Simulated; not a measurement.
# The cost of calculations on C3H6F2O3S

C3H6F2O3S (SMILES COS(=O)(=O)C(F)CF) has 15 atoms, and is taken here as neutral and with spin multiplicity 1. A run at the r²SCAN-D4/def2-SVP level (160 basis functions) finished in 2.7 s, on 4 threads of an Arm Neoverse V1.

Neighbour distances include: S–O 1.42 to 1.61 Å, C–S 1.85 Å, C–F 1.36 Å, C–O 1.42 Å. Single points, run with an electronic-structure code. Each run used 4 threads of an Arm Neoverse V1.

| Method | Basis | Energy (hartree) | Wall time | Notes |
| --- | --- | --- | --- | --- |
| r²SCAN-D4 | def2-SVP (160 functions) | −940.55062 | 2.7 s | no search from other starts |
| HF | STO-3G (55 functions) | −926.05136 | 0.28 s |  |

No cost ratio is given, since the runs differ in settings.

The r²SCAN-D4/def2-SVP run was launched with `dft run input.yaml --threads 4 --pin off --max-ram 7830MiB --events-out events.jsonl --progress --plain --runs-dir runs`.

Times are wall-clock times, each measured once on a shared host, where other jobs can slow it. The program was a development build of December 2026, and later builds may differ in speed. Unless noted, its times include a search for a lower state from other starts. The results hold for the settings shown, and need not be converged.
